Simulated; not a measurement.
# Li64MgO32 at 2 levels of theory: results, times and hardware

The system is a supercell of composition Li64MgO32. A run at the HSE06 level (97 atoms, 1×1×1 shifted k mesh) finished in 12 s, on one NVIDIA GB200 GPU and 8 threads of an Arm Neoverse V2. Every run below took under a minute.

Cell: 97 atoms, edges of 9.160 Å, angles of 90°, 7.92 Å³ per atom. Single points with forces, populations and analysis of states, computed with an electronic-structure code. Settings: a 1×1×1 shifted k mesh; no spin polarisation; symmetry off. Each one ran with one NVIDIA GB200 GPU and 8 threads of an Arm Neoverse V2.
- r²SCAN (plane waves to 500 eV with PAW): 3.9 s; gap 0.24 eV, largest force 0.118 eV/Å
- HSE06 (plane waves to 420 eV with PAW): 12 s; gap 0.44 eV, largest force 0.076 eV/Å

No ratio is drawn from the two times, since the runs differ in settings. At one k point in this cell, the results of HSE06 may be off.

The HSE06 run was launched with `dft run in.yaml --threads 8 --pin off --max-ram 118750MiB --runs-dir r --events-out ev --progress --plain --backend cuda --devices 0, --max-vram 170GiB`.

Times are wall-clock times, each measured once on a host shared with other jobs, which makes it rough. Other jobs may have used the GPU too. The program was a development build of December 2026, and later builds may differ in speed. Gaps lie between the cell's highest filled and lowest empty level on the k mesh. Results belong to these settings; their convergence is not shown here.
